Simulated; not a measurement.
# Si2OI: results and run times by method

Si2OI (SMILES [O-][Si]#[Si]I) has 4 atoms, and is taken here with a charge of −1 and with spin multiplicity 1. A run at the CCSD(T)/def2-SVPD level (106 basis functions) finished in 78 s, on 1 thread of an AMD EPYC (Zen 3). Every run below took under five minutes.

Neighbour distances: Si–I 2.75 Å, Si–Si 2.22 Å, Si–O 1.58 Å. Single points, run with an electronic-structure code. Settings: core potential. Hardware for each run: 1 thread of an AMD EPYC (Zen 3).

| Method | Basis | Energy (hartree) | Correlation energy (hartree) | HOMO–LUMO gap (eV) | Wall time | Notes |
| --- | --- | --- | --- | --- | --- | --- |
| PBE0 | def2-TZVPD (185 functions) | −951.73740 | – | 2.71 | 28 s | also forces |
| MP2 | def2-TZVPPD (195 functions) | −950.44279 | −0.97140 | – | 40 s | 15 frozen orbitals |
| CCSD(T) | def2-SVPD (106 functions) | −949.73652 | −0.56569 | – | 78 s | 15 frozen orbitals |

No ratio to PBE0/def2-TZVPD is drawn for MP2/def2-TZVPPD or CCSD(T)/def2-SVPD, since the runs differ in settings. A busy host probably lengthened the run of MP2/def2-TZVPPD.

Another geometry was used too. Neighbour distances: Si–I 2.86 Å, Si–Si 2.29 Å, Si–O 1.55 Å. Single point, run with an electronic-structure code. Settings: def2-SVPD (106 functions); no search from other starts; core potential. r²SCAN-D4 took 13 s on 1 thread of an AMD EPYC (Zen 3). Result: energy −951.73569 hartree.

The CCSD(T)/def2-SVPD run was launched with `dft run input.yaml --threads 1 --pin off --max-ram 2610MiB --events-out events.jsonl --progress --plain --runs-dir runs`.

Each time is the wall time of a single run on a host shared with other jobs, which makes it rough. The program was a development build of December 2026, and later builds may differ in speed. Unless noted, its times include a search for a lower state from other starts. Results belong to these settings; their convergence is not shown here.
